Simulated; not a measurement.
# The cost of calculations on PtGa2Cl4

The system is a crystal of composition PtGa2Cl4. A run at the r²SCAN level (7 atoms, 8×6×6 k mesh) finished in 33 s, on 1 thread of an AMD EPYC 9R45 (Zen 5). Every run below took under a minute.

Cell: 7 atoms, space group Amm2, edges of 4.483, 7.359 and 7.359 Å, angles of 92.6°, 90° and 90°, 34.64 Å³ per atom. Single points with forces and stress, run with an electronic-structure code. Settings: no spin polarisation. Hardware for each run: 1 thread of an AMD EPYC 9R45 (Zen 5).

| Method | Basis | k mesh | Gap (eV) | Pressure (GPa) | Largest force (eV/Å) | Wall time |
| --- | --- | --- | --- | --- | --- | --- |
| PBE | PAW, 420 eV | 4×2×2 | 0.32 | 0.0 | 0.024 | 2.1 s |
| r²SCAN | PAW, 500 eV | 8×6×6 | 0.55 | −1.0 | 0.159 | 33 s |

No ratio is drawn from the two times, since the runs differ in settings.

The r²SCAN run was launched with `dft run input.yaml --threads 1 --pin off --max-ram 2560MiB --backend cpu --events-out ev --progress --plain --runs-dir out`.

Times are wall-clock times, each measured once on a host shared with other jobs, which makes it rough. The times of the program are those of a development build of December 2026. Gaps are read on the k mesh, which can miss the band edges. Results belong to these settings; their convergence is not shown here.
